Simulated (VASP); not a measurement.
# The cost of calculations on HgGa2O4

The system is a crystal of composition HgGa2O4. A run at the r²SCAN level (14 atoms, 5×5×5 k mesh) finished in 8.6 min in VASP, with 1 MPI rank on an Intel Xeon Platinum 8559C (Emerald Rapids). Every run below took under ten minutes.

Cell: 14 atoms, space group Fd-3m, edges of 6.248 Å, angles of 60°, 12.32 Å³ per atom. Single points with forces and stress, computed with VASP 6.6.1. Settings: a 5×5×5 k mesh; no spin polarisation. Hardware for each run: 1 MPI rank on an Intel Xeon Platinum 8559C (Emerald Rapids).
- PBE (plane waves to 600 eV with PAW (Ga_d, Hg, O)): 1.8 min; gap 0.54 eV, pressure −0.1 GPa, largest force 0.026 eV/Å
- r²SCAN (plane waves to 580 eV with PAW (Ga_d, Hg, O); also field gradients): 8.6 min; gap 0.95 eV, pressure −6.8 GPa, largest force 0.221 eV/Å

No ratio is drawn from the two times, since the runs differ in settings. The time of r²SCAN includes a first step with PBE, which took 1.8 min.

Each step of the r²SCAN run was launched with `mpirun -np 1 vasp_std > vasp.out`.

Each time is the wall time of a single run on a shared host, where other jobs can slow it. Gaps are read on the k mesh, which can miss the band edges. The results hold for the settings shown, and need not be converged.
